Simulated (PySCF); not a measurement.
# C9H7N3O2: results and run times by method

C9H7N3O2 (SMILES C=Cn1cc2cc([N+](=O)[O-])ccc2n1) has 21 atoms, and is taken here as neutral and with spin multiplicity 1. An NMR calculation at the B3LYP/pcSseg-1 level (273 basis functions) took 2.6 min in PySCF, on 1 thread of an Intel Xeon Platinum 8375C (Ice Lake). Every run below took under five minutes.

Neighbour distances include: N–O 1.21 to 1.22 Å, N–N 1.33 Å, C–N 1.33 to 1.44 Å, C–C 1.32 to 1.44 Å. NMR calculations, run with PySCF 2.14.0 (with in-house routines). Settings: pcSseg-1 (273 functions); density fitting. Hardware for each run: 1 thread of an Intel Xeon Platinum 8375C (Ice Lake).
- PBE: 4.5 min; mean C shielding 52.1 ppm, mean H shielding 24.05 ppm, HOMO–LUMO gap 2.67 eV
- B3LYP: 2.6 min; mean C shielding 48.4 ppm, mean H shielding 24.19 ppm, HOMO–LUMO gap 3.97 eV
- PBE0: 2.4 min; mean C shielding 54.1 ppm, mean H shielding 23.94 ppm, HOMO–LUMO gap 4.33 eV

No ratio to PBE is drawn for B3LYP or PBE0, because of possibly different loads on the hosts. A busy host probably lengthened the runs of PBE, B3LYP and PBE0.

Times are wall-clock times, each measured once on a host shared with other jobs, which makes it rough. Results belong to these settings; their convergence is not shown here.
